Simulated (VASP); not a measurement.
# CO at 3 levels of theory: results, times and hardware

The system is a crystal of composition CO. A relaxation of cell and atoms at the r²SCAN level (8 atoms, 4×4×4 k mesh) took 30 min in VASP, with 1 MPI rank on an Intel Xeon.

Starting cell: 8 atoms, space group P2_13, edges of 5.630 Å, angles of 90°, 22.31 Å³ per atom. Relaxations of cell and atoms, run with VASP 6.6.1. Settings: plane waves to 600 eV with PAW (C, O); a 4×4×4 k mesh; no spin polarisation.
- PBE: 21 min with 1 MPI rank on an Intel Xeon; relaxed volume 26.79 Å³/atom, gap 6.18 eV
- PBEsol: 5.6 min with 1 MPI rank on an AMD EPYC 9R45 (Zen 5); relaxed volume 22.37 Å³/atom, gap 5.85 eV
- r²SCAN: 30 min with 1 MPI rank on an Intel Xeon; relaxed volume 22.37 Å³/atom, gap 6.63 eV

No ratio to PBE is drawn for r²SCAN, since the runs differ in settings. The cell relaxes to 22.37 Å³ per atom with r²SCAN, against 26.79 with PBE. The time of r²SCAN includes a first step with PBE, which took 55 s.

Each step of the r²SCAN run was launched with `mpirun -np 1 vasp_std > vasp.out`.

Times are wall-clock times, each measured once on a shared host, where other jobs can slow it. Gaps are read on the k mesh, which can miss the band edges. Results belong to these settings; their convergence is not shown here.
